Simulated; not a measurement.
# Mg8Ga15O32: results and run times by method

The system is a supercell of composition Mg8Ga15O32. A run at the HSE06 level (55 atoms, 1×1×1 shifted k mesh) finished in 39 s, on one NVIDIA GB200 GPU and 8 threads of an Arm Neoverse V2.

Cell: 55 atoms, edges of 8.360 Å, angles of 90°, 10.62 Å³ per atom. Single point with forces, populations and analysis of states, computed with an electronic-structure code. Settings: plane waves to 420 eV with PAW; a 1×1×1 shifted k mesh; spin-polarised; symmetry off; total moment held. HSE06 took 39 s on one NVIDIA GB200 GPU and 8 threads of an Arm Neoverse V2. Result: gap 0.42 eV, largest force 0.810 eV/Å, net moment 1.00 μB.

At one k point in this cell, the results of HSE06 may be off. The forces show that the atoms are well away from equilibrium.

Starting cell: 55 atoms, edges of 8.360 Å, angles of 90°, 10.62 Å³ per atom. Its atoms' positions may differ from those above. Relaxation of the atoms, computed with an electronic-structure code. Further output: populations. Settings: plane waves to 420 eV with PAW; a 1×1×1 shifted k mesh; spin-polarised; symmetry off. PBEsol took 6.9 s on one NVIDIA H100 GPU and 2 threads of an AMD EPYC 7R13 (Zen 3). Result: no gap, net moment 3.00 μB.

The HSE06 run was launched with `dft run in.yaml --threads 8 --pin off --max-ram 118750MiB --runs-dir r --events-out ev --progress --plain --backend cuda --devices 0, --max-vram 170GiB`.

Times are wall-clock times, each measured once on a shared host, where other jobs can slow it. Other jobs may have used the GPU too. The program was a development build of December 2026, and later builds may differ in speed. With spin, its times can include a search for a lower state. Gaps lie between the cell's highest filled and lowest empty level on the k mesh. The 1×1×1 mesh is coarse, and a denser one would cost more. Some runs may not have reached the lowest state. The results hold for the settings shown, and need not be converged.
